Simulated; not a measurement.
CH2CuFO at 3 levels of theory: results, times and hardware

CH2CuFO (SMILES FC=[O+][CuH-]) has 6 atoms, and is taken here as neutral and with spin multiplicity 1. A run at the CCSD(T)/def2-TZVP level (150 basis functions) finished in 4.7 min, on 1 thread of an AMD EPYC (Zen 3). Every run below took under five minutes.

Neighbour distances include: Cu–O 1.97 Å, C–F 1.30 Å, C–O 1.19 Å, Cu–H 1.49 Å. Single points, run with an electronic-structure code. Hardware for each run: 1 thread of an AMD EPYC (Zen 3).

Method   Basis                       Energy (hartree)  Correlation energy (hartree)  HOMO–LUMO gap (eV)  Dipole (D)  Wall time  Notes
PBE0     def2-TZVPD (183 functions)  −1854.50838       –                             3.48                6.84        21 s       also forces
CCSD(T)  def2-TZVP (150 functions)   −1853.61846       −1.28937                      –                   –           4.7 min    8 frozen orbitals

No cost ratio is given, since the runs differ in settings.

Another geometry was used too. Neighbour distances include: Cu–O 1.82 Å, C–F 1.34 Å, C–O 1.21 Å, Cu–H 1.45 Å. Single point, computed with an electronic-structure code. Settings: def2-SVP (83 functions); no search from other starts. r²SCAN-D4 took 6.0 s on 1 thread of an AMD EPYC (Zen 3). Result: energy −1854.35204 hartree.

The CCSD(T)/def2-TZVP run was launched with:
    dft run input.yaml --threads 1 --pin off --max-ram 2610MiB --events-out events.jsonl --progress --plain --runs-dir runs

Times are wall-clock times, each measured once on a host shared with other jobs, which makes it rough. The times of the program are those of a development build of December 2026. Unless noted, its times include a search for a lower state from other starts. The results hold for the settings shown, and need not be converged.
